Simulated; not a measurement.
# Cr3 at 9 levels of theory: results, times and hardware

Cr3 has 3 atoms, and is taken here as neutral and with spin multiplicity 5, which need not be its ground state. A run at the RPA@PBE/def2-TZVP level (135 basis functions) finished in 5.5 s, on 4 threads of an Arm Neoverse V1, building on an earlier run.

Neighbour distances: Cr–Cr 2.65 to 2.71 Å. Single points, computed with an electronic-structure code. Settings: def2-TZVP (135 functions); unrestricted; no search from other starts; started from an earlier run. Each run used 4 threads of an Arm Neoverse V1.

| Method | Energy (hartree) | Correlation energy (hartree) | Wall time | Notes |
| --- | --- | --- | --- | --- |
| LDA | −3126.59921 | – | 1.6 s |  |
| PBE-D4 | −3132.66641 | – | 3.1 s |  |
| r²SCAN-D4 | −3133.28072 | – | 11 s |  |
| HF | −3129.95885 | – | 4.7 s |  |
| HSE06-D4 | −3132.69443 | – | 5.5 s |  |
| PBE0-D4 | −3132.71504 | – | 7.0 s |  |
| r²SCAN0-D4 | −3133.19704 | – | 17 s |  |
| B2PLYP | −3132.72825 | – | 8.0 s | 15 frozen orbitals |
| RPA@PBE | −3131.44981 | −1.70609 | 5.5 s | 15 frozen orbitals |

No ratio to PBE-D4 is drawn for the higher levels, because of a start from an earlier run. ⟨S²⟩ of the unrestricted determinant reaches 12.42, against 6.00 for a pure spin state.

The RPA@PBE run was launched with `dft run in.yaml --threads 4 --pin off --events-out ev --progress --plain --max-ram 3916MiB`.

Each time is the wall time of a single run on a shared host, where other jobs can slow it. The times of the program are those of a development build of December 2026. The results hold for the settings shown, and need not be converged.
